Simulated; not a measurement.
# Timings for Sr8Ti7CO24: PBEsol and HSE06

The system is a supercell of composition Sr8Ti7CO24. A run at the HSE06 level (40 atoms, 1×1×1 shifted k mesh) finished in 27 s, on one NVIDIA H100 GPU and 2 threads of an AMD EPYC 7R13 (Zen 3). Every run below took under a minute.

Cell: 40 atoms, edges of 7.783 Å, angles of 90°, 11.79 Å³ per atom. Single point with forces, populations and analysis of states, run with an electronic-structure code. Settings: plane waves to 420 eV with PAW; a 1×1×1 shifted k mesh; no spin polarisation; symmetry off. HSE06 took 27 s on one NVIDIA H100 GPU and 2 threads of an AMD EPYC 7R13 (Zen 3). Result: gap 4.50 eV, largest force 0.813 eV/Å.

The forces show that the atoms are well away from equilibrium.

Starting cell: 40 atoms, edges of 7.783 Å, angles of 90°, 11.79 Å³ per atom. Its atoms' positions may differ from those above. Relaxation of the atoms, run with an electronic-structure code. Further output: populations. Settings: plane waves to 420 eV with PAW; a 1×1×1 shifted k mesh; no spin polarisation; symmetry off. PBEsol took 53 s on one NVIDIA H100 GPU and 2 threads of an AMD EPYC 7R13 (Zen 3). Result: gap 2.88 eV.

The HSE06 run was launched with `dft run in.yaml --threads 2 --pin off --max-ram 30400MiB --runs-dir r --events-out ev --progress --plain --backend cuda --devices 0, --max-vram 18GiB`.

Times are wall-clock times, each measured once on a host shared with other jobs, which makes it rough. Other jobs may have used the GPU too. The program was a development build of December 2026, and later builds may differ in speed. Gaps lie between the cell's highest filled and lowest empty level on the k mesh. The 1×1×1 mesh is coarse, and a denser one would cost more. Results belong to these settings; their convergence is not shown here.
